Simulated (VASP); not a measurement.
# AcBi at 3 levels of theory: results, times and hardware

The system is a crystal of composition AcBi. A run at the HSE06 level (2 atoms, 4×4×4 k mesh) took 21 min in VASP, with 1 MPI rank on an AMD EPYC (Zen 5).

Cell: 2 atoms, space group F-43m, edges of 5.412 Å, angles of 60°, 56.06 Å³ per atom. Single points, run with VASP 6.6.1. Settings: no spin polarisation.

| Method | Basis | k mesh | Gap (eV) | Pressure (GPa) | Wall time | Hardware |
| --- | --- | --- | --- | --- | --- | --- |
| PBE | PAW (Ac, Bi_d), 500 eV | 8×8×8 | 0.89 | 0.0 | 54 s | 1 MPI rank, Intel Xeon |
| r²SCAN | PAW (Ac, Bi_d), 800 eV | 8×8×8 | 1.30 | −0.2 | 6.7 min | 1 MPI rank, AMD EPYC (Zen 5) |
| HSE06 | PAW (Ac, Bi_d), 400 eV | 4×4×4 | 1.45 | −0.4 | 21 min | 1 MPI rank, AMD EPYC (Zen 5) |

No ratio to PBE is drawn for r²SCAN or HSE06, since the runs differ in hardware and settings. The times of r²SCAN and HSE06 include a first step with PBE, which took 85 s and 13 s.

Each step of the HSE06 run was launched with `mpirun -np 1 vasp_std > vasp.out`.

Each time is the wall time of a single run on a host shared with other jobs, which makes it rough. Gaps are read on the k mesh, which can miss the band edges. The results hold for the settings shown, and need not be converged.
